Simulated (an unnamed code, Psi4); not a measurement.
# Si2H5: results and run times by method

Si2H5 has 7 atoms, and is taken here with a charge of +1 and with spin multiplicity 1.

Neighbour distances: Si–Si 2.32 Å, Si–H 1.49 Å. Single points, computed with the unnamed code. Settings: STO-3G (23 functions). Each one ran with 1 thread of an Arm Neoverse V1.

| Method | Energy (hartree) | Correlation energy (hartree) | Wall time | Notes |
| --- | --- | --- | --- | --- |
| PBE | −574.65229 | – | 1.5 s |  |
| revPBE | −574.86602 | – | 1.5 s |  |
| r²SCAN | −574.93659 | – | 3.6 s |  |
| HF | −573.87103 | – | 0.14 s |  |
| B3LYP | −575.00044 | – | 1.4 s |  |
| PBE0 | −574.74603 | – | 1.5 s |  |
| ωB97M-V | −575.02438 | – | 26 s |  |
| B2PLYP | −574.69738 | – | 2.3 s | 10 frozen orbitals |
| MP2 | −573.94851 | −0.07748 | 0.16 s | 10 frozen orbitals |
| RPA@PBE | −574.04415 | −0.19196 | 2.2 s | 10 frozen orbitals |
| CCSD(T) | −573.98735 | −0.11633 | 0.20 s | 10 frozen orbitals |
| CCSDT | −573.98786 | −0.11683 | 0.36 s | 10 frozen orbitals |
| CCSDT(Q) | −573.98791 | −0.11688 | 0.38 s | 10 frozen orbitals |
| CCSDTQ | −573.98793 | −0.11690 | 4.2 s | 10 frozen orbitals |
| full CI | −573.98793 | – | 14 s | 10 frozen orbitals |

On like hardware and at like settings, r²SCAN took about 2.4 times as long as PBE, ωB97M-V about 17 times and full CI about 9.4 times. No ratio to PBE is drawn for some of the others, because of different settings, a very short run or possibly different loads on the hosts. CCSDTQ lies 0.58 millihartree below CCSD(T).

The geometry is the same as above. Single points, computed with Psi4 1.11. Settings: def2-SVPD (88 functions).

| Method | Energy (hartree) | Correlation energy (hartree) | HOMO–LUMO gap (eV) | Notes |
| --- | --- | --- | --- | --- |
| M06-L | −581.44499 | – | 2.88 |  |
| HF | −580.25852 | – | 10.63 |  |
| B3LYP | −581.48603 | – | 4.00 | also forces |
| DSD-PBEP86 | −580.84661 | – | – | 10 frozen orbitals; density fitting for correlation |
| MP2 | −580.44754 | −0.18902 | – | 10 frozen orbitals |
| CCSD | −580.49553 | −0.23701 | – | 10 frozen orbitals |

No ratio to M06-L is drawn for the higher levels, since the runs differ in hardware or settings. MP2 gives 80 % of the correlation energy of CCSD.

The CCSD/def2-SVPD run was launched with `python h5si2.py`.

Times are wall-clock times, each measured once on a shared host, where other jobs can slow it. The unnamed code was a development build of December 2026, and later builds may differ in speed. Unless noted, its times include a search for a lower state from other starts. Results belong to these settings; their convergence is not shown here.
